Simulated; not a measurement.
# Timings for C3H8GaNO: HF and r²SCAN

C3H8GaNO has 14 atoms, and is taken here as neutral and with spin multiplicity 1. A run at the r²SCAN-D4/def2-SVP level (142 basis functions) needed 3.9 s, on 2 threads of an Arm Neoverse V2. Every run below took under ten seconds.

Neighbour distances include: Ga–O 1.74 Å, Ga–C 2.14 Å, C–O 1.35 Å, C–N 1.43 Å. Single points, computed with an electronic-structure code. Each one ran with 2 threads of an Arm Neoverse V2.
- r²SCAN-D4 (def2-SVP, 142 functions; no search from other starts): 3.9 s; energy −2173.34463 hartree, HOMO–LUMO gap 3.41 eV
- HF (STO-3G, 51 functions): 0.40 s; energy −2145.25944 hartree

No ratio is drawn from the two times, since the runs differ in settings.

The r²SCAN-D4/def2-SVP run was launched with `dft run input.yaml --threads 2 --pin off --max-ram 5220MiB --events-out events.jsonl --progress --plain --runs-dir runs`.

Times are wall-clock times, each measured once on a shared host, where other jobs can slow it. The times of the program are those of a development build of December 2026. Unless noted, its times include a search for a lower state from other starts. Results belong to these settings; their convergence is not shown here.
